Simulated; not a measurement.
# C3H5AlO: results and run times by method

C3H5AlO (SMILES C[C]1=[C](O)[AlH]1) has 10 atoms, and is taken here as neutral and with spin multiplicity 1. A run at the CCSD(T)/def2-TZVPP level (236 basis functions) finished in 9.8 min, on 2 threads of an Arm Neoverse V1.

Neighbour distances include: Al–C 1.85 to 1.86 Å, C–O 1.34 Å, C–C 1.38 to 1.49 Å, Al–H 1.57 Å. Single points, computed with an electronic-structure code. Each one ran with 2 threads of an Arm Neoverse V1.

| Method | Basis | Energy (hartree) | Correlation energy (hartree) | HOMO–LUMO gap (eV) | Dipole (D) | Wall time | Notes |
| --- | --- | --- | --- | --- | --- | --- | --- |
| BLYP-D4 | def2-TZVPP (236 functions) | −434.94585 | – | 4.28 | – | 3.6 s |  |
| revPBE-D4 | def2-TZVPP (236 functions) | −434.90616 | – | 4.34 | – | 3.6 s |  |
| B97M-V | def2-TZVPP (236 functions) | −434.91940 | – | 4.72 | – | 16 s |  |
| r²SCAN-D4 | def2-TZVPP (236 functions) | −434.85824 | – | 4.90 | 1.41 | 8.5 s | also forces |
| HSE06-D4 | def2-TZVPP (236 functions) | −434.64262 | – | 5.41 | – | 5.5 s |  |
| PBE0-D4 | def2-TZVPP (236 functions) | −434.65909 | – | 6.17 | – | 4.8 s |  |
| r²SCAN0-D4 | def2-TZVPP (236 functions) | −434.82768 | – | 6.53 | – | 8.5 s |  |
| B2PLYP | def2-TZVPP (236 functions) | −434.71771 | – | – | – | 8.5 s | 9 frozen orbitals |
| MP2 | def2-QZVPP (448 functions) | −434.16820 | −0.85230 | – | – | 47 s | 9 frozen orbitals |
| RPA@PBE | def2-TZVPP (236 functions) | −434.53826 | −1.29513 | – | – | 11 s | 9 frozen orbitals |
| CCSD(T) | def2-TZVPP (236 functions) | −434.16302 | −0.86261 | – | – | 9.8 min | 9 frozen orbitals |

At the same numerical settings on the same kind of machine, B2PLYP/def2-TZVPP took about 2.4 times as long as BLYP-D4/def2-TZVPP, RPA@PBE/def2-TZVPP about 3.0 times and CCSD(T)/def2-TZVPP about 160 times. No ratio to BLYP-D4/def2-TZVPP is drawn for r²SCAN-D4/def2-TZVPP or MP2/def2-QZVPP, since the runs differ in settings.

The CCSD(T)/def2-TZVPP run was launched with `dft run in.yaml --threads 2 --pin off --events-out ev --progress --plain --max-ram 4352MiB`.

Times are wall-clock times, each measured once on a host shared with other jobs, which makes it rough. The program was a development build of December 2026, and later builds may differ in speed. Unless noted, its times include a search for a lower state from other starts. Results belong to these settings; their convergence is not shown here.
